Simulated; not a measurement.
# Li6Al: results and run times by method

Li6Al has 7 atoms, and is taken here with a charge of −1 and with spin multiplicity 1. A run at the CCSD(T)/def2-TZVPD level (145 basis functions) needed 11 s, on 4 threads of an Arm Neoverse V2, building on an earlier run. Every run below took under a minute.

Neighbour distances: Li–Al 2.59 to 2.65 Å, Li–Li 2.97 to 3.18 Å. Single points, computed with an electronic-structure code. Settings: def2-TZVPD (145 functions). Each run used 4 threads of an Arm Neoverse V2.

| Method | Energy (hartree) | Correlation energy (hartree) | HOMO–LUMO gap (eV) | Wall time | Notes |
| --- | --- | --- | --- | --- | --- |
| PBE-D4 | −287.33876 | – | 0.70 | 1.1 s | no search from other starts; started from an earlier run |
| r²SCAN-D4 | −287.53975 | – | 0.78 | 2.5 s | no search from other starts; started from an earlier run |
| PBE0-D4 | −287.37709 | – | 1.37 | 1.4 s |  |
| CCSD(T) | −287.05053 | −0.45016 | – | 11 s | 5 frozen orbitals; no search from other starts; started from an earlier run |

No ratio to PBE-D4 is drawn for r²SCAN-D4, PBE0-D4 or CCSD(T), because of different settings or a start from an earlier run. The highest filled level lies above zero in at least one run, where the extra charge is then held only by the finite basis.

The CCSD(T) run was launched with `dft run in.yaml --threads 4 --pin off --events-out ev --progress --plain --max-ram 3916MiB`.

Each time is the wall time of a single run on a shared host, where other jobs can slow it. The program was a development build of December 2026, and later builds may differ in speed. Unless noted, its times include a search for a lower state from other starts. Results belong to these settings; their convergence is not shown here.
